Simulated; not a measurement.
# The cost of calculations on CH5AlSiSn

CH5AlSiSn has 9 atoms, and is taken here as neutral and with spin multiplicity 1. A run at the r²SCAN-D4/def2-SVP level (101 basis functions) finished in 2.3 s, on 2 threads of an Arm Neoverse V1. Every run below took under ten seconds.

Neighbour distances include: Sn–C 2.29 Å, Al–Si 2.48 Å, Si–C 1.75 Å, Sn–H 1.86 Å. Single points, run with an electronic-structure code. Each run used 2 threads of an Arm Neoverse V1.
- r²SCAN-D4 (def2-SVP, 101 functions; no search from other starts; core potential): 2.3 s; energy −787.01203 hartree
- HF (STO-3G, 55 functions): 0.77 s; energy −6528.01619 hartree

No ratio is drawn from the two times, since the runs differ in settings.

The r²SCAN-D4/def2-SVP run was launched with `dft run input.yaml --threads 2 --pin off --max-ram 4350MiB --events-out events.jsonl --progress --plain --runs-dir runs`.

Each time is the wall time of a single run on a host shared with other jobs, which makes it rough. The times of the program are those of a development build of December 2026. Unless noted, its times include a search for a lower state from other starts. The results hold for the settings shown, and need not be converged.
